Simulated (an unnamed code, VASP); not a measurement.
# VAl: results and run times by method

The system is a crystal of composition VAl. A relaxation of cell and atoms at the r²SCAN level (2 atoms, 14×14×14 k mesh) finished in 51 s in the unnamed code, on 1 thread of an Arm Neoverse V2.

Starting cell: 2 atoms, space group Pm-3m, edges of 3.096 Å, angles of 90°, 14.84 Å³ per atom. Relaxation of cell and atoms, run with the unnamed code. Further output: populations. Settings: plane waves to 500 eV with PAW; a 14×14×14 k mesh; spin-polarised. r²SCAN took 51 s on 1 thread of an Arm Neoverse V2. Result: relaxed volume 14.90 Å³/atom, no gap, net moment 2.27 μB.

Starting cell: 2 atoms, space group Pm-3m, edges of 3.043 Å, angles of 90°, 14.09 Å³ per atom. Relaxation of cell and atoms, run with VASP 6.6.1. Further output: populations. Settings: plane waves to 500 eV with PAW (Al, V_sv); a 14×14×14 k mesh; spin-polarised; PBEsol. Result: relaxed volume 14.16 Å³/atom, no gap, net moment 1.25 μB.

The r²SCAN run was launched with `dft run input.yaml --threads 1 --pin off --max-ram 2560MiB --backend cpu --events-out ev --progress --plain --runs-dir out`.

Times are wall-clock times, each measured once on a shared host, where other jobs can slow it. The times of the unnamed code are those of a development build of December 2026. With spin, its times can include a search for a lower state. Some runs may not have reached the lowest state. Results belong to these settings; their convergence is not shown here.
